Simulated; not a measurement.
# What revPBE0 and CCSD(T) cost for InHSeCl2

InHSeCl2 (SMILES [Cl][In]([Cl])[SeH]) has 5 atoms, and is taken here as neutral and with spin multiplicity 3, which need not be its ground state. A run at the CCSD(T)/def2-SVP level (99 basis functions) finished in 54 s, on 2 threads of an Intel Xeon Platinum 8259CL (Cascade Lake). Every run below took under a minute.

Neighbour distances: In–Se 2.79 Å, In–Cl 2.39 to 2.51 Å, Se–H 1.47 Å. Single points, run with an electronic-structure code. Settings: unrestricted; core potential. Hardware for each run: 2 threads of an Intel Xeon Platinum 8259CL (Cascade Lake).
- MP2 (def2-TZVPP, 196 functions; 23 frozen orbitals): 25 s; energy −3509.64544 hartree, correlation energy −0.89583 hartree
- CCSD(T) (def2-SVP, 99 functions; 23 frozen orbitals): 54 s; energy −3508.73797 hartree, correlation energy −0.60705 hartree

No cost ratio is given, since the runs differ in settings.

Another geometry was used too. Neighbour distances: In–Se 2.47 Å, In–Cl 2.31 Å, Se–H 1.47 Å. Single point, computed with an electronic-structure code. Settings: STO-3G (64 functions); restricted open-shell. revPBE0-D3(BJ)-ATM took 17 s on 4 threads of an Arm Neoverse V1. Result: energy −8970.51605 hartree.

The CCSD(T)/def2-SVP run was launched with `dft run input.yaml --threads 2 --pin off --max-ram 5220MiB --events-out events.jsonl --progress --plain --runs-dir runs`.

Each time is the wall time of a single run on a shared host, where other jobs can slow it. The times of the program are those of a development build of December 2026. Unless noted, its times include a search for a lower state from other starts. Results belong to these settings; their convergence is not shown here.
